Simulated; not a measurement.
C4H5F3S: results and run times by method

C4H5F3S (SMILES FC1CCC(F)(F)S1) has 13 atoms, and is taken here as neutral and with spin multiplicity 1. A run at the CCSD(T)/def2-SVP level (141 basis functions) took 35 s, on 4 threads of an Arm Neoverse V1. Every run below took under a minute.

Neighbour distances: C–S 1.83 to 1.85 Å, C–F 1.35 to 1.38 Å, C–C 1.52 Å, C–H 1.10 Å. Single points, computed with an electronic-structure code. Each one ran with 4 threads of an Arm Neoverse V1.

Method   Basis                       Energy (hartree)  Correlation energy (hartree)  Wall time  Notes
MP2      def2-TZVPP (329 functions)  −852.00663        −1.57763                      9.3 s      12 frozen orbitals
CCSD(T)  def2-SVP (141 functions)    −851.05013        −1.31085                      35 s       12 frozen orbitals

No cost ratio is given, since the runs differ in settings.

Another geometry was used too. Neighbour distances: C–S 1.83 to 1.84 Å, C–F 1.35 to 1.37 Å, C–C 1.52 Å, C–H 1.09 Å. Single point, computed with an electronic-structure code. Settings: def2-SVP (141 functions); no search from other starts. r²SCAN-D4 took 1.9 s on 4 threads of an Arm Neoverse V1. Result: energy −852.44733 hartree.

The CCSD(T)/def2-SVP run was launched with:
    dft run input.yaml --threads 4 --pin off --max-ram 7830MiB --events-out events.jsonl --progress --plain --runs-dir runs

Each time is the wall time of a single run on a host shared with other jobs, which makes it rough. The program was a development build of December 2026, and later builds may differ in speed. Unless noted, its times include a search for a lower state from other starts. The results hold for the settings shown, and need not be converged.
